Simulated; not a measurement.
# Timings for B2Sb3: PBE, CCSD(T) and more

B2Sb3 has 5 atoms, and is taken here with a charge of −1 and with spin multiplicity 1. A run at the CCSD(T)/def2-SVPD level (136 basis functions) took 53 s, on 4 threads of an Arm Neoverse V2, building on an earlier run.

Neighbour distances: Sb–Sb 2.90 Å, B–Sb 2.17 to 2.35 Å. Single points, computed with an electronic-structure code. Settings: no search from other starts; core potential; started from an earlier run. Each run used 4 threads of an Arm Neoverse V2.
- PBE-D4 (def2-TZVPD, 242 functions; also forces): 3.7 s; energy −770.36008 hartree, HOMO–LUMO gap 0.63 eV
- r²SCAN-D4 (def2-TZVPD, 242 functions): 7.0 s; energy −770.67323 hartree, HOMO–LUMO gap 0.72 eV
- HSE06-D4 (def2-TZVPD, 242 functions): 5.5 s; energy −770.36821 hartree, HOMO–LUMO gap 1.15 eV
- PBE0-D4 (def2-TZVPD, 242 functions): 6.5 s; energy −770.37414 hartree, HOMO–LUMO gap 1.85 eV
- r²SCANh-D4 (def2-TZVPD, 242 functions): 8.5 s; energy −770.62858 hartree, HOMO–LUMO gap 1.18 eV
- CCSD(T) (def2-SVPD, 136 functions; 14 frozen orbitals): 53 s; energy −767.57299 hartree, correlation energy −0.63489 hartree

No ratio to PBE-D4/def2-TZVPD is drawn for the higher levels, since the runs differ in settings.

The CCSD(T)/def2-SVPD run was launched with `dft run in.yaml --threads 4 --pin off --events-out ev --progress --plain --max-ram 4787MiB`.

Times are wall-clock times, each measured once on a shared host, where other jobs can slow it. The program was a development build of December 2026, and later builds may differ in speed. The results hold for the settings shown, and need not be converged.
